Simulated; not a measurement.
# Timings for C3H2BrClN2: r²SCAN, CCSD(T) and more

C3H2BrClN2 (SMILES Clc1c[nH]c(Br)n1) has 9 atoms, and is taken here as neutral and with spin multiplicity 1. A run at the CCSD(T)/def2-SVP level (130 basis functions) took 92 s, on 2 threads of an AMD EPYC (Zen 3).

Neighbour distances include: C–Br 1.88 Å, C–Cl 1.72 Å, C–N 1.32 to 1.39 Å, C–C 1.39 Å. Single points, run with an electronic-structure code. Each one ran with 2 threads of an AMD EPYC (Zen 3).
- MP2 (def2-TZVPP, 273 functions; 19 frozen orbitals): 42 s; energy −3256.98690 hartree, correlation energy −1.33639 hartree
- CCSD(T) (def2-SVP, 130 functions; 19 frozen orbitals): 92 s; energy −3256.06567 hartree, correlation energy −1.14410 hartree

No ratio is drawn from the two times, since the runs differ in settings.

Another geometry was used too. Neighbour distances include: C–Br 1.85 Å, C–Cl 1.69 Å, C–N 1.30 to 1.37 Å, C–C 1.37 Å. Single point, run with an electronic-structure code. Settings: def2-SVP (130 functions); no search from other starts. r²SCAN-D4 took 8.1 s on 2 threads of an AMD EPYC (Zen 3). Result: energy −3258.59210 hartree, HOMO–LUMO gap 5.11 eV.

The CCSD(T)/def2-SVP run was launched with `dft run input.yaml --threads 2 --pin off --max-ram 5220MiB --events-out events.jsonl --progress --plain --runs-dir runs`.

Each time is the wall time of a single run on a shared host, where other jobs can slow it. The times of the program are those of a development build of December 2026. Unless noted, its times include a search for a lower state from other starts. Results belong to these settings; their convergence is not shown here.
